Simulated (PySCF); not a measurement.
# Timings for WH2SF6: PBE, CCSD(T) and more

WH2SF6 has 10 atoms, and is taken here as neutral and with spin multiplicity 1. A run at the CCSD(T)/def2-SVP level (144 basis functions) needed 7.2 min in PySCF, on 4 threads of an AMD EPYC 7R43 (Zen 3). Every run below took under ten minutes.

Neighbour distances: W–S 2.83 Å, W–F 1.85 to 1.86 Å, S–H 1.34 Å. Single points, run with PySCF 2.14.0. Settings: density fitting; core potential. Hardware for each run: 4 threads of an AMD EPYC 7R43 (Zen 3).

| Method | Basis | Energy (hartree) | Correlation energy (hartree) | HOMO–LUMO gap (eV) | Dipole (D) | Wall time | Notes |
| --- | --- | --- | --- | --- | --- | --- | --- |
| PBE-D4 | def2-TZVPP (312 functions) | −1065.46500 | – | 3.58 | 3.82 | 23 s |  |
| SVWN5 | def2-TZVPP (312 functions) | −1060.91934 | – | 3.48 | 3.97 | 20 s |  |
| r²SCAN-D4 | def2-TZVPP (312 functions) | −1065.92509 | – | 3.88 | 3.91 | 36 s |  |
| B3LYP-D4 | def2-TZVPP (312 functions) | −1066.18091 | – | 5.06 | 3.97 | 19 s |  |
| PBE0-D4 | def2-TZVPP (312 functions) | −1065.40801 | – | 5.55 | 3.98 | 19 s |  |
| ωB97M-V | def2-TZVPP (312 functions) | −1065.86325 | – | 9.85 | 3.82 | 93 s |  |
| B2PLYP | def2-TZVPP (312 functions) | −1065.56711 | – | – | – | 22 s | 11 frozen orbitals |
| MP2 | def2-TZVPP (312 functions) | −1064.43273 | −2.20880 | – | – | 9.0 s | 11 frozen orbitals |
| CCSD(T) | def2-SVP (144 functions) | −1062.96382 | −1.68906 | – | – | 7.2 min | 11 frozen orbitals |

At the same numerical settings on the same kind of machine, ωB97M-V/def2-TZVPP took about 4.0 times as long as PBE-D4/def2-TZVPP, B2PLYP/def2-TZVPP about as long and MP2/def2-TZVPP about 0.39 times. A ratio under one can come from fewer iterations or a quieter host. No ratio to PBE-D4/def2-TZVPP is drawn for CCSD(T)/def2-SVP, since the runs differ in settings.

The CCSD(T)/def2-SVP run was launched with `python input.py`.

Times are wall-clock times, each measured once on a host shared with other jobs, which makes it rough. Results belong to these settings; their convergence is not shown here.
